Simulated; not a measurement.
# Mg62NbSi32: results and run times by method

The system is a supercell of composition Mg62NbSi32 with a charge of +1 per cell. A run at the HSE06 level (95 atoms, 1×1×1 shifted k mesh) finished in 40 s, on one NVIDIA GB200 GPU and 8 threads of an Arm Neoverse V2.

Cell: 95 atoms, edges of 12.649 Å, angles of 90°, 21.31 Å³ per atom. Single points with forces, populations and analysis of states, computed with an electronic-structure code. Settings: a 1×1×1 shifted k mesh; no spin polarisation; symmetry off. Each run used one NVIDIA GB200 GPU and 8 threads of an Arm Neoverse V2.

| Method | Basis | Gap (eV) | Largest force (eV/Å) | Wall time |
| --- | --- | --- | --- | --- |
| r²SCAN | PAW, 500 eV | 0.61 | 0.098 | 7.3 s |
| HSE06 | PAW, 420 eV | 0.85 | 0.109 | 40 s |

No cost ratio is given, since the runs differ in settings.

The HSE06 run was launched with `dft run in.yaml --threads 8 --pin off --max-ram 118750MiB --runs-dir r --events-out ev --progress --plain --backend cuda --devices 0, --max-vram 170GiB`.

Each time is the wall time of a single run on a shared host, where other jobs can slow it. Other jobs may have used the GPU too. The times of the program are those of a development build of December 2026. Gaps lie between the cell's highest filled and lowest empty level on the k mesh. The results hold for the settings shown, and need not be converged.
